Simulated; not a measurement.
How long does CCSD(T) take for C4H9NSi?

C4H9NSi (SMILES C=CC([SiH3])=CN) has 15 atoms, and is taken here as neutral and with spin multiplicity 1. A run at the CCSD(T)/def2-SVP level (133 basis functions) took 14 s, on 2 threads of an Intel Xeon 6975P-C (Granite Rapids). Every run below took under a minute.

Neighbour distances include: Si–C 1.88 Å, C–N 1.37 Å, C–C 1.36 to 1.46 Å, Si–H 1.51 Å. Single points, computed with an electronic-structure code. Each one ran with 2 threads of an Intel Xeon 6975P-C (Granite Rapids).

Method   Basis                       Energy (hartree)  Correlation energy (hartree)  Wall time  Notes
MP2      def2-TZVPP (323 functions)  −501.12952        −0.99048                      12 s       10 frozen orbitals
CCSD(T)  def2-SVP (133 functions)    −500.70829        −0.90581                      14 s       10 frozen orbitals

No cost ratio is given, since the runs differ in settings.

Another geometry was used too. Neighbour distances include: Si–C 1.88 Å, C–N 1.37 Å, C–C 1.33 to 1.45 Å, Si–H 1.47 Å. Single point, run with an electronic-structure code. Settings: def2-SVP (133 functions); no search from other starts. r²SCAN-D4 took 2.2 s on 2 threads of an Intel Xeon 6975P-C (Granite Rapids). Result: energy −501.64276 hartree, HOMO–LUMO gap 3.97 eV.

The CCSD(T)/def2-SVP run was launched with:
    dft run input.yaml --threads 2 --pin off --max-ram 5220MiB --events-out events.jsonl --progress --plain --runs-dir runs

Times are wall-clock times, each measured once on a host shared with other jobs, which makes it rough. The program was a development build of December 2026, and later builds may differ in speed. Unless noted, its times include a search for a lower state from other starts. Results belong to these settings; their convergence is not shown here.
